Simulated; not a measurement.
# Timings for SiO2: PBE, HSE06 and more

The system is a crystal of composition SiO2. A run at the HSE06 level (12 atoms, 4×4×4 k mesh) finished in 99 s, on one NVIDIA H100 GPU and 2 threads of an AMD EPYC 7R13 (Zen 3). Every run below took under five minutes.

Cell: 12 atoms, space group Ima2, edges of 6.997 Å, angles of 90.7°, 104.7° and 137.2°, 17.88 Å³ per atom. Single points with forces, stress and bands on a path, computed with an electronic-structure code. Settings: no spin polarisation. Each one ran with one NVIDIA H100 GPU and 2 threads of an AMD EPYC 7R13 (Zen 3).
- PBE (plane waves to 420 eV with PAW; 6×6×6 mesh; also fields on a grid): 23 s; gap 5.73 eV, pressure 3.6 GPa, largest force 0.312 eV/Å
- r²SCAN (plane waves to 500 eV with PAW; 6×6×6 mesh; also fields on a grid): 20 s; gap 6.45 eV, pressure 0.0 GPa, largest force 0.004 eV/Å
- HSE06 (plane waves to 420 eV with PAW; 4×4×4 mesh): 99 s; gap 7.45 eV, pressure −0.1 GPa, largest force 0.050 eV/Å
- PBE0 (plane waves to 420 eV with PAW; 4×4×4 mesh): 1.7 min; gap 8.22 eV, pressure −0.2 GPa, largest force 0.057 eV/Å

No ratio to PBE is drawn for r²SCAN, HSE06 or PBE0, since the runs differ in settings.

Starting cell: 12 atoms, space group Ima2, edges of 6.933 Å, angles of 85.1°, 110° and 138.1°, 16.79 Å³ per atom. Relaxations of cell and atoms, computed with an electronic-structure code. Settings: a 6×6×6 k mesh; no spin polarisation. Each one ran with 4 threads of an Arm Neoverse V2.
- PBE (plane waves to 420 eV with PAW): 2.6 min; relaxed volume 18.40 Å³/atom, gap 5.62 eV
- r²SCAN (plane waves to 500 eV with PAW): 3.3 min; relaxed volume 17.87 Å³/atom, gap 6.45 eV

No ratio is drawn from the two times, since the runs differ in settings.

The r²SCAN (relaxation) run was launched with `dft run input.yaml --threads 4 --pin off --max-ram 11264MiB --backend cpu --events-out ev --progress --plain --runs-dir out`.

Times are wall-clock times, each measured once on a host shared with other jobs, which makes it rough. Other jobs may have used the GPU too. The program was a development build of December 2026, and later builds may differ in speed. Gaps are read on the k mesh, which can miss the band edges. The results hold for the settings shown, and need not be converged.
